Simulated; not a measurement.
# CH4BNSi: results and run times by method

CH4BNSi has 8 atoms, and is taken here as neutral and with spin multiplicity 1. A run at the CCSD(T)/def2-TZVPP level (191 basis functions) finished in 42 s, on 2 threads of an Arm Neoverse V1. Every run below took under a minute.

Neighbour distances include: Si–N 1.96 Å, B–Si 1.87 Å, C–N 1.49 Å, B–N 1.73 Å. Single points, run with an electronic-structure code. Settings: def2-TZVPP (191 functions). Each one ran with 2 threads of an Arm Neoverse V1.

| Method | Energy (hartree) | Correlation energy (hartree) | HOMO–LUMO gap (eV) | Wall time | Notes |
| --- | --- | --- | --- | --- | --- |
| PBE-D4 | −409.25767 | – | – | 2.1 s |  |
| r²SCAN-D4 | −409.45625 | – | – | 4.7 s |  |
| B3LYP-D4 | −409.58548 | – | – | 3.1 s |  |
| PBE0-D4 | −409.29058 | – | 5.04 | 3.0 s |  |
| ωB97M-V | −409.48349 | – | – | 9.5 s |  |
| CCSD(T) | −408.84200 | −0.65856 | – | 42 s | 8 frozen orbitals |

At the same numerical settings on the same kind of machine, r²SCAN-D4 took about 2.2 times as long as PBE-D4, ωB97M-V about 4.5 times and CCSD(T) about 20 times.

The CCSD(T) run was launched with `dft run in.yaml --threads 2 --pin off --events-out ev --progress --plain --max-ram 4352MiB`.

Each time is the wall time of a single run on a host shared with other jobs, which makes it rough. The program was a development build of December 2026, and later builds may differ in speed. Unless noted, its times include a search for a lower state from other starts. Results belong to these settings; their convergence is not shown here.
